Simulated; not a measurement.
# How long does CCSDT(Q) take for Ge2HF?

Ge2HF has 4 atoms, and is taken here as neutral and with spin multiplicity 5, which need not be its ground state. A run at the CCSDT(Q)/cc-pVDZ level (73 basis functions) needed 22 s, on one NVIDIA H100 GPU and 2 threads of an AMD EPYC 7R13 (Zen 3).

Neighbour distances: Ge–Ge 2.39 Å, Ge–F 1.75 Å, Ge–H 1.56 Å. Single points, computed with an electronic-structure code. Settings: cc-pVDZ (73 functions); unrestricted.

| Method | Energy (hartree) | Correlation energy (hartree) | Dipole (D) | Wall time | Hardware | Notes |
| --- | --- | --- | --- | --- | --- | --- |
| PBE | −4253.52389 | – | – | 4.5 s | 1 thread, AMD EPYC 7R13 (Zen 3) |  |
| r²SCAN | −4254.18713 | – | 2.00 | 6.5 s | 1 thread, AMD EPYC 7R13 (Zen 3) | also forces |
| HF | −4250.59603 | – | – | 4.5 s | 1 thread, AMD EPYC 7R13 (Zen 3) |  |
| B3LYP | −4254.32988 | – | – | 4.1 s | 1 thread, AMD EPYC 7R13 (Zen 3) |  |
| r²SCANh | −4254.16699 | – | – | 7.0 s | 1 thread, AMD EPYC 7R13 (Zen 3) |  |
| ωB97M-V | −4253.98798 | – | 2.13 | 17 s | 1 thread, AMD EPYC 7R13 (Zen 3) | also forces |
| B2PLYP | −4253.33525 | – | – | 5.5 s | 1 thread, AMD EPYC 7R13 (Zen 3) | 29 frozen orbitals |
| RPA@PBE | −4251.05961 | −0.52548 | – | 9.5 s | 1 thread, AMD EPYC 7R13 (Zen 3) | 29 frozen orbitals |
| CCSD(T) | −4250.93424 | −0.33821 | – | 20 s | 1 thread, AMD EPYC 7R13 (Zen 3) | 29 frozen orbitals; also forces |
| CCSDT(Q) | −4250.93632 | −0.34028 | – | 22 s | 1 × NVIDIA H100 + 2 threads, AMD EPYC 7R13 (Zen 3) | 29 frozen orbitals |

No ratio to PBE is drawn for the higher levels, because of different hardware or settings or searches for a lower state. CCSDT(Q) lies 2.08 millihartree below CCSD(T).

The CCSDT(Q) run was launched with `dft run in.yaml --threads 2 --pin off --events-out ev --progress --plain --max-ram 24576MiB --backend cuda --devices 0, --max-vram 18GiB`.

Times are wall-clock times, each measured once on a shared host, where other jobs can slow it. Other jobs may have used the GPU too. The times of the program are those of a development build of December 2026. Unless noted, its times include a search for a lower state from other starts. Results belong to these settings; their convergence is not shown here.
